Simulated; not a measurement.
# The cost of calculations on LaTi7O15

The system is a supercell of composition LaTi7O15. A run at the r²SCAN level (23 atoms, 1×1×1 shifted k mesh) finished in 5.5 s, on 8 threads of an Intel Xeon Platinum 8488C (Sapphire Rapids).

Cell: 23 atoms, edges of 6.567, 6.567 and 5.927 Å, angles of 90°, 11.11 Å³ per atom. Single points with forces, run with an electronic-structure code. Settings: spin-polarised; total moment held. Each one ran with 8 threads of an Intel Xeon Platinum 8488C (Sapphire Rapids).

| Method | Basis | k mesh | Gap (eV) | Largest force (eV/Å) | Net moment (μB) | Wall time |
| --- | --- | --- | --- | --- | --- | --- |
| LDA | PAW (an earlier set), 420 eV | 1×1×1 shifted | 0.57 | – | 1.00 | 2.3 s |
| PBE | PAW (an earlier set), 420 eV | 2×2×2 shifted | 0.70 | 0.148 | 1.00 | 5.2 s |
| r²SCAN | PAW (an earlier set), 500 eV | 1×1×1 shifted | 1.24 | 0.263 | 1.00 | 5.5 s |

No ratio to PBE is drawn for r²SCAN, since the runs differ in settings.

The r²SCAN run was launched with `dft run input.yaml --threads 8 --pin off --max-ram 18841MiB --backend cpu --events-out ev --progress --plain --runs-dir out`.

Times are wall-clock times, each measured once on a shared host, where other jobs can slow it. The program was a development build of December 2026, and later builds may differ in speed. With spin, its times can include a search for a lower state. Gaps lie between the cell's highest filled and lowest empty level on the k mesh. The 1×1×1 mesh is coarse, and a denser one would cost more. Some runs may not have reached the lowest state. The results hold for the settings shown, and need not be converged.
